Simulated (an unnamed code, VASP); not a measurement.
Timings for Pb: PBE, PBE0 and more

The system is a crystal of composition Pb. A relaxation of cell and atoms at the PBE0 level (2 atoms, 5×5×3 k mesh) needed 8.5 min in the unnamed code, on 2 threads of an Arm Neoverse V1.

Starting cell: 2 atoms, space group C2/m, edges of 3.507, 3.507 and 6.452 Å, angles of 106.5°, 106.5° and 59.9°, 32.42 Å³ per atom. Relaxations of cell and atoms, run with the unnamed code. Settings: no spin polarisation.

Method  Basis        k mesh   Relaxed volume (Å³/atom)  Gap (eV)  Wall time  Hardware                                                 Notes
BLYP    PAW, 420 eV  9×9×5    34.70                     none      2.3 min    2 threads, Intel Xeon at 2.5 GHz (Skylake/Cascade Lake)  also fields on a grid
PBE-D4  PAW, 420 eV  9×9×5    30.51                     none      2.8 min    2 threads, Intel Xeon at 2.5 GHz (Skylake/Cascade Lake)  also fields on a grid
r²SCAN  PAW, 500 eV  14×14×8  32.20                     none      3.7 min    1 thread, Arm Neoverse V2
HF      PAW, 420 eV  5×5×3    35.70                     none      10 min     2 threads, Intel Xeon Platinum 8259CL (Cascade Lake)
PBE0    PAW, 420 eV  5×5×3    31.09                     none      8.5 min    2 threads, Arm Neoverse V1

No ratio to PBE-D4 is drawn for r²SCAN or PBE0, since the runs differ in hardware and settings.

The cell is the same as at the start above. Single points with forces and stress, run with VASP 6.6.1. Settings: plane waves to 520 eV with PAW (Pb_d); no spin polarisation.

Method  k mesh  Gap (eV)  Pressure (GPa)  Largest force (eV/Å)  Hardware                                                  Notes
PBEsol  5×5×3   none      −1.5            0.069                 1 MPI rank, Intel Xeon 6975P-C (Granite Rapids)           also fields on a grid
r²SCAN  5×5×3   none      0.0             0.066                 1 MPI rank, Intel Xeon 6975P-C (Granite Rapids)           also fields on a grid
HSE06   6×6×4   none      0.0             0.146                 4 MPI ranks, Intel Xeon Platinum 8488C (Sapphire Rapids)

The PBE0 run was launched with:
    dft run input.yaml --threads 2 --pin off --max-ram 5632MiB --backend cpu --events-out ev --progress --plain --runs-dir out

Times are wall-clock times, each measured once on a host shared with other jobs, which makes it rough. The unnamed code was a development build of December 2026, and later builds may differ in speed. Results belong to these settings; their convergence is not shown here.
